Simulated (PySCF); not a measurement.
# C3H12FGeN3Si2 at 2 levels of theory: results, times and hardware

C3H12FGeN3Si2 (SMILES C=C[SiH]1[NH][GeH2][NH][Si](C)(F)N1) has 22 atoms, and is taken here as neutral and with spin multiplicity 1. An NMR calculation at the PBE0/6-31G* level (190 basis functions) took 47 s in PySCF, on 1 thread of an Arm Neoverse V1. Every run below took under a minute.

Neighbour distances include: Ge–N 1.82 Å, Si–F 1.62 Å, Si–N 1.73 to 1.74 Å, Si–C 1.88 to 1.89 Å. NMR calculation, computed with PySCF 2.14.0 (with in-house routines). Settings: 6-31G* (190 functions); density fitting. PBE0 took 47 s on 1 thread of an Arm Neoverse V1. Result: mean C shielding 109.0 ppm, mean H shielding 29.25 ppm, HOMO–LUMO gap 6.78 eV.

Another geometry was used too. Neighbour distances include: Ge–N 1.85 to 1.86 Å, Si–F 1.60 Å, Si–N 1.73 to 1.75 Å, Si–C 1.90 to 1.92 Å. NMR calculation, run with PySCF 2.14.0 (with in-house routines). Settings: 6-31G* (190 functions); density fitting. OPBE took 55 s on 1 thread of an Arm Neoverse V1. Result: mean C shielding 110.0 ppm, mean H shielding 29.40 ppm, HOMO–LUMO gap 4.51 eV.

Times are wall-clock times, each measured once on a host shared with other jobs, which makes it rough. The results hold for the settings shown, and need not be converged.
